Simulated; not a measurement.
# How long does PBE0 take for C25H22S5?

C25H22S5 has 52 atoms, and is taken here with a charge of −1 and with spin multiplicity 2. A run at the PBE0-D4/def2-TZVP level (1092 basis functions) needed 30 s, on one NVIDIA H100 GPU and 2 threads of an AMD EPYC 7R13 (Zen 3). Every run below took under a minute.

Neighbour distances: C–S 1.72 to 1.75 Å, C–C 1.37 to 1.50 Å, C–H 1.09 to 1.10 Å. Single points, computed with an electronic-structure code. Settings: def2-TZVP (1092 functions); unrestricted; no search from other starts; density fitting. Hardware for each run: one NVIDIA H100 GPU and 2 threads of an AMD EPYC 7R13 (Zen 3).

| Method | Energy (hartree) | Wall time | Notes |
| --- | --- | --- | --- |
| PBE-D4 | −2955.33381 | 18 s | started from an earlier run |
| B97M-V | −2956.90508 | 42 s | started from an earlier run |
| PBE0-D4 | −2955.55846 | 30 s |  |

No ratio to PBE-D4 is drawn for B97M-V or PBE0-D4, because of different settings or a start from an earlier run. The highest filled level lies above zero in at least one run, where the extra charge is then held only by the finite basis.

The PBE0-D4 run was launched with `dft run in.yaml --threads 2 --pin off --events-out ev --progress --plain --max-ram 32768MiB --backend cuda --devices 0, --max-vram 18GiB`.

Each time is the wall time of a single run on a shared host, where other jobs can slow it. Other jobs may have used the GPU too. The times of the program are those of a development build of December 2026. The results hold for the settings shown, and need not be converged.
